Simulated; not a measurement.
What PBE and r²SCAN cost for ScMn4Al8

The system is a crystal of composition ScMn4Al8. A run at the r²SCAN level (13 atoms, 5×5×5 k mesh) needed 13 s, on 4 threads of an Intel Xeon Platinum 8259CL (Cascade Lake). Every run below took under five minutes.

Cell: 13 atoms, space group I4/mmm, edges of 6.700 Å, angles of 98.2°, 98.2° and 135.6°, 14.99 Å³ per atom. Single point with forces and stress, computed with an electronic-structure code. Settings: plane waves to 500 eV with PAW (an earlier set); a 5×5×5 k mesh; no spin polarisation. r²SCAN took 13 s on 4 threads of an Intel Xeon Platinum 8259CL (Cascade Lake). Result: no gap, pressure −8.8 GPa, largest force 0.190 eV/Å.

Another cell: 13 atoms, space group I4/mmm, edges of 5.108, 6.760 and 6.760 Å, angles of 98.2°, 112.2° and 67.8°, 15.39 Å³ per atom. Single point with forces, stress, bands on a path, DOS, Bader charges, populations and fields on a grid, computed with an electronic-structure code. Settings: plane waves to 420 eV with PAW; an 8×8×8 k mesh; no spin polarisation; started from an earlier run. PBE took 4.1 min on 1 thread of an Arm Neoverse V1. Result: no gap, pressure −8.6 GPa, largest force 0.266 eV/Å.

The r²SCAN run was launched with:
    dft run input.yaml --threads 4 --pin off --max-ram 10240MiB --backend cpu --events-out ev --progress --plain --runs-dir out

Times are wall-clock times, each measured once on a host shared with other jobs, which makes it rough. The times of the program are those of a development build of December 2026. Results belong to these settings; their convergence is not shown here.
